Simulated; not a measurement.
# Timings for Tl2S3: PBE and r²SCAN

The system is a crystal of composition Tl2S3. A run at the r²SCAN level (5 atoms, 6×6×8 k mesh) finished in 36 s, on 1 thread of an Arm Neoverse V2. Every run below took under five minutes.

Cell: 5 atoms, space group Cmmm, edges of 5.626, 5.626 and 4.352 Å, angles of 90°, 90° and 96.5°, 27.38 Å³ per atom. Single points with forces and stress, run with an electronic-structure code. Settings: a 6×6×8 k mesh; no spin polarisation. Each one ran with 1 thread of an Arm Neoverse V2.

| Method | Basis | Gap (eV) | Pressure (GPa) | Largest force (eV/Å) | Wall time | Notes |
| --- | --- | --- | --- | --- | --- | --- |
| PBE | PAW, 420 eV | none | 0.0 | 0.004 | 85 s | also bands on a path, DOS, Bader charges, populations and fields on a grid |
| r²SCAN | PAW, 500 eV | none | −1.5 | 0.148 | 36 s |  |

No cost ratio is given, since the runs differ in settings.

The r²SCAN run was launched with `dft run input.yaml --threads 1 --pin off --max-ram 2560MiB --backend cpu --events-out ev --progress --plain --runs-dir out`.

Each time is the wall time of a single run on a shared host, where other jobs can slow it. The times of the program are those of a development build of December 2026. The results hold for the settings shown, and need not be converged.
